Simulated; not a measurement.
What PBE and r²SCAN cost for NaAl11O17

The system is a periodic cell of composition NaAl11O17. A run at the r²SCAN level (29 atoms, 5×5×5 k mesh) needed 2.8 min, on 1 thread of an AMD EPYC 7R13 (Zen 3). Every run below took under five minutes.

Cell: 29 atoms, space group R3m, edges of 11.728 Å, angles of 27.6°, 10.53 Å³ per atom. Single points with forces, stress, populations and field gradients, run with an electronic-structure code. Settings: a 5×5×5 k mesh; no spin polarisation. Each run used 1 thread of an AMD EPYC 7R13 (Zen 3).

Method  Basis        Gap (eV)  Pressure (GPa)  Largest force (eV/Å)  Wall time  Notes
PBE     PAW, 420 eV  4.66      6.1             0.414                 68 s
r²SCAN  PAW, 500 eV  5.36      0.5             0.028                 2.8 min    also fields on a grid

No cost ratio is given, since the runs differ in settings.

The r²SCAN run was launched with:
    dft run input.yaml --threads 1 --pin off --max-ram 2560MiB --backend cpu --events-out ev --progress --plain --runs-dir out

Times are wall-clock times, each measured once on a shared host, where other jobs can slow it. The times of the program are those of a development build of December 2026. Gaps are read on the k mesh, which can miss the band edges. Results belong to these settings; their convergence is not shown here.
